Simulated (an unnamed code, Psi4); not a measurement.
How long does MP2 take for C2H3Si?

C2H3Si has 6 atoms, and is taken here with a charge of +1 and with spin multiplicity 1. A run at the MP2/def2-TZVP level (117 basis functions) needed 11 s in Psi4, on 1 thread of an AMD EPYC 7R43 (Zen 3).

Neighbour distances: Si–C 1.83 Å, C–C 1.21 Å, Si–H 1.48 Å. Single points, run with Psi4 1.11. Settings: def2-TZVP (117 functions).

Method  Energy (hartree)  Correlation energy (hartree)  HOMO–LUMO gap (eV)  Wall time  Hardware                                        Notes
HF      −365.79021        –                             7.10                13 s       1 thread, AMD EPYC 7R43 (Zen 3)                 also forces
B3LYP   −366.92776        –                             1.15                50 s       1 thread, Intel Xeon Platinum 8375C (Ice Lake)  also forces
BHLYP   −366.80543        –                             2.14                30 s       1 thread, Intel Xeon Platinum 8375C (Ice Lake)
PBE0    −366.66822        –                             1.55                47 s       1 thread, Intel Xeon Platinum 8375C (Ice Lake)  also forces
MP2     −366.18012        −0.38992                      –                   11 s       1 thread, AMD EPYC 7R43 (Zen 3)                 7 frozen orbitals

No ratio to HF is drawn for the higher levels, since the runs differ in hardware or settings.

Neighbour distances at the start: Si–C 1.74 Å, C–C 1.21 Å, Si–H 1.42 to 1.47 Å. Geometry optimisation, run with the unnamed code. Settings: def2-SVP (61 functions), PBE-D4. Result: energy −366.53532 hartree.

The MP2/def2-TZVP run was launched with:
    psi4 -i c2h3si.dat -o c2h3si.out -n 1

Each time is the wall time of a single run on a host shared with other jobs, which makes it rough. The results hold for the settings shown, and need not be converged.
